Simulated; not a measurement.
# CH6In2O: results and run times by method

CH6In2O has 10 atoms, and is taken here with a charge of +1 and with spin multiplicity 2. A run at the CCSD(T)/def2-TZVPP level (246 basis functions) took 19 s, on one NVIDIA H100 GPU and 2 threads of an AMD EPYC 7R13 (Zen 3).

Neighbour distances include: In–In 3.24 Å, In–O 2.09 to 2.28 Å, In–C 2.10 to 2.22 Å, In–H 1.70 to 1.73 Å. Single points, run with an electronic-structure code. Settings: unrestricted; core potential.

| Method | Basis | Energy (hartree) | Correlation energy (hartree) | Wall time | Hardware | Notes |
| --- | --- | --- | --- | --- | --- | --- |
| PBE-D4 | def2-TZVPP (246 functions) | −496.80651 | – | 14 s | 2 threads, AMD EPYC 7R13 (Zen 3) |  |
| r²SCAN-D4 | def2-TZVPP (246 functions) | −497.02448 | – | 25 s | 2 threads, AMD EPYC 7R13 (Zen 3) |  |
| B3LYP-D4 | def2-TZVPP (246 functions) | −497.08767 | – | 22 s | 2 threads, AMD EPYC 7R13 (Zen 3) |  |
| PBE0-D4 | def2-TZVPP (246 functions) | −496.80791 | – | 16 s | 2 threads, AMD EPYC 7R13 (Zen 3) |  |
| ωB97M-V | def2-TZVPP (246 functions) | −496.77266 | – | 48 s | 2 threads, AMD EPYC 7R13 (Zen 3) |  |
| B2PLYP | def2-TZVPP (246 functions) | −496.41457 | – | 52 s | 2 threads, AMD EPYC 7R13 (Zen 3) | 10 frozen orbitals |
| MP2 | def2-QZVPP (458 functions) | −495.78335 | −1.37387 | 21 s | 1 × NVIDIA H100 + 2 threads, AMD EPYC 7R13 (Zen 3) | 10 frozen orbitals |
| CCSD(T) | def2-TZVPP (246 functions) | −495.42329 | −1.02280 | 19 s | 1 × NVIDIA H100 + 2 threads, AMD EPYC 7R13 (Zen 3) | 10 frozen orbitals |

No ratio to PBE-D4/def2-TZVPP is drawn for the higher levels, because of different hardware or settings or searches for a lower state.

The CCSD(T)/def2-TZVPP run was launched with `dft run in.yaml --threads 2 --pin off --events-out ev --progress --plain --max-ram 22528MiB --backend cuda --devices 0, --max-vram 18GiB`.

Times are wall-clock times, each measured once on a shared host, where other jobs can slow it. Other jobs may have used the GPU too. The program was a development build of December 2026, and later builds may differ in speed. Unless noted, its times include a search for a lower state from other starts. Results belong to these settings; their convergence is not shown here.
